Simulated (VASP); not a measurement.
Mn2Te3S at 2 levels of theory: results, times and hardware

The system is a crystal of composition Mn2Te3S. A run at the r²SCAN level (6 atoms, 8×8×4 k mesh) took 24 min in VASP, with 1 MPI rank on an AMD EPYC (Zen 5).

Cell: 6 atoms, space group P-4m2, edges of 4.702, 4.702 and 7.627 Å, angles of 90°, 28.10 Å³ per atom. Single points with forces, stress and populations, run with VASP 6.6.1. Settings: an 8×8×4 k mesh; spin-polarised. Hardware for each run: 1 MPI rank on an AMD EPYC (Zen 5).

Method  Basis                       Gap (eV)  Pressure (GPa)  Largest force (eV/Å)  Net moment (μB)  Wall time
PBE     PAW (Mn_pv, S, Te), 500 eV  none      0.0             0.009                 8.65             7.3 min
r²SCAN  PAW (Mn_pv, S, Te), 550 eV  none      0.4             0.165                 8.76             24 min

No cost ratio is given, since the runs differ in settings. The time of r²SCAN includes a first step with PBE, which took 6.5 min.

Each step of the r²SCAN run was launched with:
    mpirun -np 1 vasp_std > vasp.out

Each time is the wall time of a single run on a shared host, where other jobs can slow it. Results belong to these settings; their convergence is not shown here.
